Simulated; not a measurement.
# The cost of calculations on C3H4O2

C3H4O2 has 9 atoms, and is taken here with a charge of −1 and with spin multiplicity 2. A run at the r²SCAN0-D3(BJ)/def2-TZVP level (179 basis functions) finished in 32 s, on 2 threads of an Arm Neoverse V1.

Neighbour distances: C–O 1.21 to 1.44 Å, C–C 1.47 Å, C–H 1.09 to 1.12 Å. Single points, computed with an electronic-structure code. Settings: unrestricted. Each run used 2 threads of an Arm Neoverse V1.

| Method | Basis | Energy (hartree) | Wall time | Notes |
| --- | --- | --- | --- | --- |
| RPBE | def2-TZVPP (211 functions) | −267.14759 | 8.0 s |  |
| r²SCAN0-D3(BJ) | def2-TZVP (179 functions) | −266.96011 | 32 s | also forces |

No ratio is drawn from the two times, since the runs differ in settings.

The r²SCAN0-D3(BJ)/def2-TZVP run was launched with `dft run in.yaml --threads 2 --pin off --events-out ev --progress --plain --max-ram 4352MiB`.

Each time is the wall time of a single run on a host shared with other jobs, which makes it rough. The times of the program are those of a development build of December 2026. Unless noted, its times include a search for a lower state from other starts. Results belong to these settings; their convergence is not shown here.
